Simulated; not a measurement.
# CH3LiN: results and run times by method

CH3LiN has 6 atoms, and is taken here with a charge of −1 and with spin multiplicity 1. A run at the r²SCAN-D4/def2-SVPD level (76 basis functions) finished in 3.3 s, on 1 thread of an Intel Xeon at 2.5 GHz (Skylake/Cascade Lake). Every run below took under ten seconds.

Neighbour distances include: C–N 1.21 Å, Li–N 1.96 Å, Li–C 2.23 Å, C–H 1.12 to 1.22 Å. Single points, computed with an electronic-structure code. Hardware for each run: 1 thread of an Intel Xeon at 2.5 GHz (Skylake/Cascade Lake).
- r²SCAN-D4 (def2-SVPD, 76 functions; no search from other starts): 3.3 s; energy −102.00835 hartree
- HF (STO-3G, 18 functions): 0.28 s; energy −100.06779 hartree

No cost ratio is given, since the runs differ in settings.

The r²SCAN-D4/def2-SVPD run was launched with `dft run input.yaml --threads 1 --pin off --max-ram 2610MiB --events-out events.jsonl --progress --plain --runs-dir runs`.

Each time is the wall time of a single run on a shared host, where other jobs can slow it. The program was a development build of December 2026, and later builds may differ in speed. Unless noted, its times include a search for a lower state from other starts. The results hold for the settings shown, and need not be converged.
